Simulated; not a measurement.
# Timings for C3H3O: CAM-B3LYP and PBE0

C3H3O has 7 atoms, and is taken here as neutral and with spin multiplicity 2. A geometry optimisation at the PBE0-D4/def2-SVP level (71 basis functions) took 17 s, on 2 threads of an Arm Neoverse V1. Every run below took under a minute.

Neighbour distances at the start: C–O 1.28 Å, C–C 1.14 to 1.45 Å, C–H 1.12 to 1.13 Å. Geometry optimisations, run with an electronic-structure code. Settings: def2-SVP (71 functions); unrestricted.
- CAM-B3LYP-D4: 16 s on 2 threads of an Intel Xeon Platinum 8488C (Sapphire Rapids); energy −190.95322 hartree, dipole 1.92 D
- PBE0-D4: 17 s on 2 threads of an Arm Neoverse V1; energy −190.82482 hartree, dipole 1.94 D

No cost ratio is given, since the runs differ in hardware.

The PBE0-D4 run was launched with `dft run input.yaml --threads 2 --pin off --max-ram 3072MiB --backend cpu --events-out ev --progress --plain --runs-dir out`.

Times are wall-clock times, each measured once on a host shared with other jobs, which makes it rough. The program was a development build of December 2026, and later builds may differ in speed. Unless noted, its times include a search for a lower state from other starts. The results hold for the settings shown, and need not be converged.
